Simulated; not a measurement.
# How long does PBE0 take for Tl2F?

Tl2F has 3 atoms, and is taken here as neutral and with spin multiplicity 2. A run at the PBE0-D4/def2-TZVP level (131 basis functions) took 48 s, on 2 threads of an Arm Neoverse N1, building on an earlier run. Every run below took under five minutes.

Neighbour distances: Tl–F 2.31 Å. Single points, run with an electronic-structure code. Settings: def2-TZVP (131 functions); unrestricted; no search from other starts; core potential; started from an earlier run. Hardware for each run: 2 threads of an Arm Neoverse N1.

| Method | Energy (hartree) | Wall time |
| --- | --- | --- |
| PBE-D4 | −444.96747 | 27 s |
| r²SCAN-D4 | −445.09920 | 1.8 min |
| PBE0-D4 | −444.87915 | 48 s |

No ratio to PBE-D4 is drawn for r²SCAN-D4 or PBE0-D4, because of a start from an earlier run.

The PBE0-D4 run was launched with `dft run in.yaml --threads 2 --pin off --events-out ev --progress --plain --max-ram 4352MiB`.

Each time is the wall time of a single run on a shared host, where other jobs can slow it. The program was a development build of December 2026, and later builds may differ in speed. Results belong to these settings; their convergence is not shown here.
